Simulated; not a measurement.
How long does CCSD(T) take for C3H9F3OSiSn?

C3H9F3OSiSn (SMILES C[Si](C)(C)[O][Sn]([F])([F])[F]) has 18 atoms, and is taken here as neutral and with spin multiplicity 1. A run at the CCSD(T)/def2-TZVPP level (435 basis functions) took 41 s, on one NVIDIA H100 GPU and 4 threads of an AMD EPYC 7R13 (Zen 3). Every run below took under a minute.

Neighbour distances include: Sn–F 1.88 to 1.89 Å, Sn–O 1.90 Å, Si–O 1.68 Å, Si–C 1.86 Å. Single points, run with an electronic-structure code. Settings: core potential. Each run used one NVIDIA H100 GPU and 4 threads of an AMD EPYC 7R13 (Zen 3).

Method     Basis                       Energy (hartree)  Correlation energy (hartree)  HOMO–LUMO gap (eV)  Dipole (D)  Wall time  Notes
LDA        def2-TZVPP (435 functions)  −993.64587        –                             –                   –           4.6 s
revPBE-D4  def2-TZVPP (435 functions)  −998.57200        –                             3.65                –           2.8 s
B97M-V     def2-TZVPP (435 functions)  −998.52834        –                             4.13                –           6.0 s
r²SCAN-D4  def2-TZVPP (435 functions)  −998.55191        –                             4.09                3.35        4.2 s      also forces
HSE06-D4   def2-TZVPP (435 functions)  −998.06735        –                             5.16                –           6.5 s
LC-ωPBE    def2-TZVPP (435 functions)  −998.39089        –                             11.09               –           4.5 s
PBE0-D4    def2-TZVPP (435 functions)  −998.09924        –                             5.93                –           4.1 s
PBE-QIDH   def2-TZVPP (435 functions)  −997.75206        –                             –                   –           6.0 s      16 frozen orbitals
MP2        def2-QZVPP (821 functions)  −997.08546        −2.30472                      –                   –           7.5 s      16 frozen orbitals
RPA@PBE    def2-TZVPP (435 functions)  −997.62923        −3.01737                      –                   –           7.0 s      16 frozen orbitals
CCSD(T)    def2-TZVPP (435 functions)  −996.79930        −2.05692                      –                   –           41 s       16 frozen orbitals

No ratio to LDA/def2-TZVPP is drawn for the higher levels, because of different settings or a GPU on a shared host.

The CCSD(T)/def2-TZVPP run was launched with:
    dft run in.yaml --threads 4 --pin off --events-out ev --progress --plain --max-ram 46080MiB --backend cuda --devices 0, --max-vram 37GiB

Times are wall-clock times, each measured once on a host shared with other jobs, which makes it rough. Other jobs may have used the GPU too. The program was a development build of December 2026, and later builds may differ in speed. Unless noted, its times include a search for a lower state from other starts. The results hold for the settings shown, and need not be converged.
